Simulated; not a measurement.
# What r²SCAN and PBE0 cost for CBCl2F3

CBCl2F3 (SMILES FB(F)C(F)(Cl)Cl) has 7 atoms, and is taken here as neutral and with spin multiplicity 3, which need not be its ground state. A run at the PBE0/def2-SVPD level (163 basis functions) finished in 29 s, on 2 threads of an Intel Xeon Platinum 8259CL (Cascade Lake). Every run below took under a minute.

Neighbour distances: C–Cl 1.78 Å, C–F 1.34 Å, B–F 1.31 Å, B–C 1.60 Å. Single point, computed with an electronic-structure code. Settings: def2-SVPD (163 functions); unrestricted. PBE0 took 29 s on 2 threads of an Intel Xeon Platinum 8259CL (Cascade Lake). Result: energy −1281.58538 hartree.

Another geometry was used too. Neighbour distances: C–Cl 1.78 to 1.80 Å, C–F 1.35 Å, B–F 1.30 Å, B–C 1.61 Å. Single point, run with an electronic-structure code. Settings: def2-SVP (106 functions); unrestricted; no search from other starts. r²SCAN-D4 took 3.3 s on 2 threads of an Intel Xeon Platinum 8259CL (Cascade Lake). Result: energy −1282.00162 hartree.

The PBE0/def2-SVPD run was launched with `dft run input.yaml --threads 2 --pin off --max-ram 5220MiB --events-out events.jsonl --progress --plain --runs-dir runs`.

Times are wall-clock times, each measured once on a host shared with other jobs, which makes it rough. The program was a development build of December 2026, and later builds may differ in speed. Unless noted, its times include a search for a lower state from other starts. Results belong to these settings; their convergence is not shown here.
